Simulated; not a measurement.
# The cost of calculations on PrLa15Si16

The system is a supercell of composition PrLa15Si16. A run at the r²SCAN level (32 atoms, 1×1×1 k mesh) finished in 2.8 min, on 8 threads of an Intel Xeon 6975P-C (Granite Rapids). Every run below took under five minutes.

Cell: 32 atoms, edges of 10.061, 10.061 and 10.443 Å, angles of 110.6°, 110.6° and 105.7°, 25.86 Å³ per atom. Single point with forces and populations, computed with an electronic-structure code. Settings: plane waves to 500 eV with PAW; a 1×1×1 k mesh; spin-polarised. r²SCAN took 2.8 min on 8 threads of an Intel Xeon 6975P-C (Granite Rapids). Result: gap 0.21 eV, net moment 6.00 μB.

Another structure of this composition: 32 atoms, edges of 9.477, 9.597 and 9.597 Å, angles of 86.7°, 72° and 72°, 24.65 Å³ per atom. Single point with forces and populations, run with an electronic-structure code. Settings: plane waves to 420 eV with PAW; a 1×1×1 k mesh; spin-polarised. PBEsol took 55 s on 8 threads of an Arm Neoverse V2. Result: gap 0.03 eV, net moment 5.63 μB.

The r²SCAN run was launched with `dft run input.yaml --threads 8 --pin off --max-ram 14336MiB --backend cpu --events-out ev --progress --plain --runs-dir out`.

Times are wall-clock times, each measured once on a host shared with other jobs, which makes it rough. The program was a development build of December 2026, and later builds may differ in speed. With spin, its times can include a search for a lower state. Gaps lie between the cell's highest filled and lowest empty level on the k mesh. The 1×1×1 mesh is coarse, and a denser one would cost more. Some runs may not have reached the lowest state. Results belong to these settings; their convergence is not shown here.
